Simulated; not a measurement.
How long does CCSD(T) take for C3H6OSe?

C3H6OSe (SMILES CC1OC[Se]1) has 11 atoms, and is taken here as neutral and with spin multiplicity 1. A run at the CCSD(T)/def2-TZVPP level (256 basis functions) took 4.5 min, on 4 threads of an Arm Neoverse V2. Every run below took under five minutes.

Neighbour distances: C–Se 1.97 to 1.99 Å, C–O 1.41 to 1.42 Å, C–C 1.50 Å, C–H 1.09 to 1.10 Å. Single points, computed with an electronic-structure code. Hardware for each run: 4 threads of an Arm Neoverse V2.

Method     Basis                       Energy (hartree)  Correlation energy (hartree)  HOMO–LUMO gap (eV)  Dipole (D)  Wall time  Notes
PBE-D4     def2-TZVPP (256 functions)  −2594.15381       –                             3.31                0.51        2.6 s      also forces
r²SCAN-D4  def2-TZVPP (256 functions)  −2594.62334       –                             3.71                0.58        5.5 s      also forces
PBE0-D4    def2-TZVPP (256 functions)  −2594.24392       –                             5.42                –           3.3 s
ωB97M-V    def2-TZVPP (256 functions)  −2594.52568       –                             9.60                0.43        12 s       also forces
ωB97X-V    def2-TZVPP (256 functions)  −2594.46483       –                             9.90                –           8.5 s
B2PLYP     def2-TZVPP (256 functions)  −2594.20399       –                             –                   –           6.5 s      13 frozen orbitals
MP2        def2-QZVPP (497 functions)  −2593.25904       −1.37112                      –                   –           29 s       13 frozen orbitals
CCSD(T)    def2-TZVPP (256 functions)  −2592.92268       −1.09086                      –                   –           4.5 min    13 frozen orbitals

On like hardware and at like settings, r²SCAN-D4/def2-TZVPP took about 2.2 times as long as PBE-D4/def2-TZVPP, and ωB97M-V/def2-TZVPP about 4.7 times. No ratio to PBE-D4/def2-TZVPP is drawn for the other higher levels, since the runs differ in settings.

The CCSD(T)/def2-TZVPP run was launched with:
    dft run in.yaml --threads 4 --pin off --events-out ev --progress --plain --max-ram 10444MiB

Each time is the wall time of a single run on a shared host, where other jobs can slow it. The program was a development build of December 2026, and later builds may differ in speed. Unless noted, its times include a search for a lower state from other starts. Results belong to these settings; their convergence is not shown here.
